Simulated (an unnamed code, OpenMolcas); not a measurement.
# The cost of calculations on ZnSiH2O

ZnSiH2O has 5 atoms, and is taken here as neutral and with spin multiplicity 1. A run at the CCSD(T)/def2-TZVPP level (165 basis functions) took 10 s in the unnamed code, on 2 threads of an Intel Xeon Platinum 8581C (Emerald Rapids).

Neighbour distances: Zn–Si 2.76 Å, Si–O 1.53 Å, Si–H 1.49 Å. Single points, run with the unnamed code. Each run used 2 threads of an Intel Xeon Platinum 8581C (Emerald Rapids).

| Method | Basis | Energy (hartree) | Correlation energy (hartree) | HOMO–LUMO gap (eV) | Dipole (D) | Wall time | Notes |
| --- | --- | --- | --- | --- | --- | --- | --- |
| LDA | def2-TZVPP (165 functions) | −2140.75027 | – | 2.91 | – | 0.65 s |  |
| BLYP-D4 | def2-TZVPP (165 functions) | −2145.45009 | – | 3.00 | – | 1.1 s |  |
| B97M-V | def2-TZVPP (165 functions) | −2144.89560 | – | 3.15 | – | 3.6 s |  |
| r²SCAN-D4 | def2-TZVPP (165 functions) | −2145.26837 | – | 3.30 | 4.06 | 2.2 s | also forces |
| HSE06-D4 | def2-TZVPP (165 functions) | −2144.88453 | – | 3.81 | – | 1.6 s |  |
| PBE0-D4 | def2-TZVPP (165 functions) | −2144.89587 | – | 4.56 | – | 1.4 s |  |
| r²SCAN0-D4 | def2-TZVPP (165 functions) | −2145.20769 | – | 4.76 | – | 2.3 s |  |
| B2PLYP | def2-TZVPP (165 functions) | −2144.90397 | – | – | – | 2.6 s | 15 frozen orbitals |
| MP2 | def2-QZVPP (287 functions) | −2143.76617 | −0.92724 | – | – | 10 s | 15 frozen orbitals |
| RPA@PBE | def2-TZVPP (165 functions) | −2143.93813 | −1.22039 | – | – | 2.2 s | 15 frozen orbitals |
| CCSD(T) | def2-TZVPP (165 functions) | −2143.64622 | −0.86064 | – | – | 10 s | 15 frozen orbitals |

On like hardware and at like settings, B2PLYP/def2-TZVPP took about 2.3 times as long as BLYP-D4/def2-TZVPP, RPA@PBE/def2-TZVPP about 1.9 times and CCSD(T)/def2-TZVPP about 8.7 times. No ratio to BLYP-D4/def2-TZVPP is drawn for r²SCAN-D4/def2-TZVPP or MP2/def2-QZVPP, since the runs differ in settings.

Another geometry was used too. Neighbour distances: Zn–Si 2.51 Å, Si–O 1.51 Å, Si–H 1.47 Å. Single points with forces, run with OpenMolcas 26.06. Hardware for each run: 1 thread of an Arm Neoverse V2.

| Method | Basis | Energy (hartree) | Correlation energy (hartree) | HOMO–LUMO gap (eV) | Dipole (D) | Notes |
| --- | --- | --- | --- | --- | --- | --- |
| SVWN5 | 6-31G** (76 functions) | −2140.31828 | – | 2.85 | 3.66 |  |
| HF | def2-SVP (73 functions) | −2142.31969 | – | 8.98 | 5.22 |  |
| PBE0 | def2-SVP (73 functions) | −2144.41997 | – | 4.42 | 4.30 |  |
| MP2 | 6-31G* (74 functions) | −2142.99297 | −0.60707 | – | – | Cartesian functions |

The CCSD(T)/def2-TZVPP run was launched with `dft run in.yaml --threads 2 --pin off --events-out ev --progress --plain --max-ram 4352MiB`.

Each time is the wall time of a single run on a host shared with other jobs, which makes it rough. The times of the unnamed code are those of a development build of December 2026. Unless noted, its times include a search for a lower state from other starts. The results hold for the settings shown, and need not be converged.
